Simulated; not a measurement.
# CuI at 2 levels of theory: results, times and hardware

The system is a periodic cell of composition CuI. A run at the PBE0 level (64 atoms, 1×1×1 k mesh) took 92 s, on one NVIDIA GB300 GPU and 8 threads of an Arm Neoverse V2. Every run below took under five minutes.

Cell: 64 atoms, space group P1, edges of 11.882, 11.882 and 12.321 Å, angles of 90°, 27.18 Å³ per atom. Single points with forces, populations and analysis of states, run with an electronic-structure code. Settings: plane waves to 420 eV with PAW; a 1×1×1 k mesh; no spin polarisation. Each one ran with one NVIDIA GB300 GPU and 8 threads of an Arm Neoverse V2.
- PBEsol (also stress): 6.0 s; gap 1.12 eV, largest force 8.630 eV/Å
- PBE0: 92 s; gap 3.36 eV, largest force 8.902 eV/Å

No cost ratio is given, since the runs differ in settings. The gap is 2.24 eV wider with PBE0 than with PBEsol. The forces show that the atoms are well away from equilibrium.

Times are wall-clock times, each measured once on a host shared with other jobs, which makes it rough. Other jobs may have used the GPU too. The times of the program are those of a development build of December 2026. Gaps are read on the k mesh, which can miss the band edges. The results hold for the settings shown, and need not be converged.
